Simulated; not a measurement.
# Al2 at 14 levels of theory: results, times and hardware

Al2 has 2 atoms, and is taken here with a charge of +1 and with spin multiplicity 2. A run at the full CI/cc-pVTZ level (68 basis functions) took 2.4 min, on 1 thread of an AMD EPYC 9R14 (Zen 4).

Neighbour distances: Al–Al 2.48 Å. Single points, run with an electronic-structure code.

| Method | Basis | Energy (hartree) | Correlation energy (hartree) | Wall time | Hardware | Notes |
| --- | --- | --- | --- | --- | --- | --- |
| BLYP | cc-pVTZ (68 functions) | −484.56439 | – | 2.9 s | 1 thread, AMD EPYC 9R14 (Zen 4) | unrestricted |
| PBE | cc-pVTZ (68 functions) | −484.27448 | – | 2.4 s | 1 thread, AMD EPYC 9R14 (Zen 4) | unrestricted |
| r²SCAN | cc-pVTZ (68 functions) | −484.47972 | – | 8.5 s | 1 thread, AMD EPYC 9R14 (Zen 4) | unrestricted; also forces |
| HF | cc-pVTZ (68 functions) | −483.56025 | – | 2.7 s | 1 thread, AMD EPYC 9R14 (Zen 4) | unrestricted |
| B3LYP | cc-pVTZ (68 functions) | −484.58488 | – | 4.1 s | 1 thread, AMD EPYC 9R14 (Zen 4) | unrestricted |
| PBE0 | cc-pVTZ (68 functions) | −484.31401 | – | 3.9 s | 1 thread, AMD EPYC 9R14 (Zen 4) | unrestricted; also forces |
| r²SCANh | cc-pVTZ (68 functions) | −484.47603 | – | 8.5 s | 1 thread, AMD EPYC 9R14 (Zen 4) | unrestricted |
| B2PLYP | cc-pVTZ (68 functions) | −484.31053 | – | 5.5 s | 1 thread, AMD EPYC 9R14 (Zen 4) | 10 frozen orbitals; unrestricted |
| B2PLYP | def2-QZVPP (140 functions) | −484.31853 | – | 7.5 s | 1 × NVIDIA H100 + 2 threads, AMD EPYC 7R13 (Zen 3) | 10 frozen orbitals; unrestricted |
| MP2 | cc-pVDZ (36 functions) | −483.60939 | −0.06158 | 0.87 s | 1 thread, Arm Neoverse V2 | 10 frozen orbitals; unrestricted |
| RPA@PBE | cc-pVTZ (68 functions) | −483.74265 | −0.20242 | 4.2 s | 1 thread, AMD EPYC 9R14 (Zen 4) | 10 frozen orbitals; unrestricted |
| MRCISD+Q(3,4) | 6-31++G** (46 functions) | −483.61609 | – | 1.7 s | 1 thread, AMD EPYC 9R14 (Zen 4) | frozen core; restricted open-shell; density fitting |
| CCSD(T) | def2-SVP (36 functions) | −483.47480 | −0.09308 | 2.5 s | 1 thread, AMD EPYC 9R14 (Zen 4) | 10 frozen orbitals; unrestricted; also forces |
| full CI | cc-pVTZ (68 functions) | −483.66968 | – | 2.4 min | 1 thread, AMD EPYC 9R14 (Zen 4) | 10 frozen orbitals; restricted open-shell |

No ratio to PBE/cc-pVTZ is drawn for the higher levels, because of different hardware or settings or searches for a lower state.

Another geometry was used too. Neighbour distances: Al–Al 2.51 Å. Single points, computed with an electronic-structure code. Each run used 1 thread of an Arm Neoverse V1.

| Method | Basis | Energy (hartree) | Correlation energy (hartree) | Wall time | Notes |
| --- | --- | --- | --- | --- | --- |
| PBE | cc-pVTZ (68 functions) | −484.27589 | – | 4.8 s | unrestricted |
| CCSDT | def2-SVPD (48 functions) | −483.48318 | −0.10348 | 7.0 s | 10 frozen orbitals; restricted open-shell |

No ratio is drawn from the two times, since the runs differ in settings.

The full CI/cc-pVTZ run was launched with `dft run in.yaml --threads 1 --pin off --events-out ev --progress --plain --max-ram 2393MiB`.

Each time is the wall time of a single run on a shared host, where other jobs can slow it. Other jobs may have used the GPU too. The program was a development build of December 2026, and later builds may differ in speed. Unless noted, its times include a search for a lower state from other starts. Results belong to these settings; their convergence is not shown here.
